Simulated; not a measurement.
Timings for C2HF3S: r²SCAN, MP2 and more

C2HF3S (SMILES FC(F)(F)C=S) has 7 atoms, and is taken here as neutral and with spin multiplicity 1. A run at the MP2/def2-TZVPP level (211 basis functions) finished in 11 s, on 1 thread of an Intel Xeon at 2.7 GHz. Every run below took under a minute.

Neighbour distances: C–S 1.60 Å, C–F 1.32 to 1.34 Å, C–C 1.51 Å, C–H 1.10 Å. Single points, computed with an electronic-structure code. Hardware for each run: 1 thread of an Intel Xeon at 2.7 GHz.

Method   Basis                       Energy (hartree)  Correlation energy (hartree)  HOMO–LUMO gap (eV)  Dipole (D)  Wall time  Notes
PBE0     def2-TZVPD (249 functions)  −774.17577        –                             4.13                1.29        16 s       also forces
MP2      def2-TZVPP (211 functions)  −773.53592        −1.22123                      –                   –           11 s       10 frozen orbitals
CCSD(T)  def2-SVP (93 functions)     −772.70102        −0.98771                      –                   –           13 s       10 frozen orbitals

No ratio to PBE0/def2-TZVPD is drawn for MP2/def2-TZVPP or CCSD(T)/def2-SVP, since the runs differ in settings.

Another geometry was used too. Neighbour distances: C–S 1.60 Å, C–F 1.33 to 1.34 Å, C–C 1.51 Å, C–H 1.09 Å. Single point, computed with an electronic-structure code. Settings: def2-SVP (93 functions); no search from other starts. r²SCAN-D4 took 2.3 s on 1 thread of an Intel Xeon at 2.7 GHz. Result: energy −773.90194 hartree, HOMO–LUMO gap 2.18 eV.

The MP2/def2-TZVPP run was launched with:
    dft run input.yaml --threads 1 --pin off --max-ram 2610MiB --events-out events.jsonl --progress --plain --runs-dir runs

Each time is the wall time of a single run on a host shared with other jobs, which makes it rough. The times of the program are those of a development build of December 2026. Unless noted, its times include a search for a lower state from other starts. The results hold for the settings shown, and need not be converged.
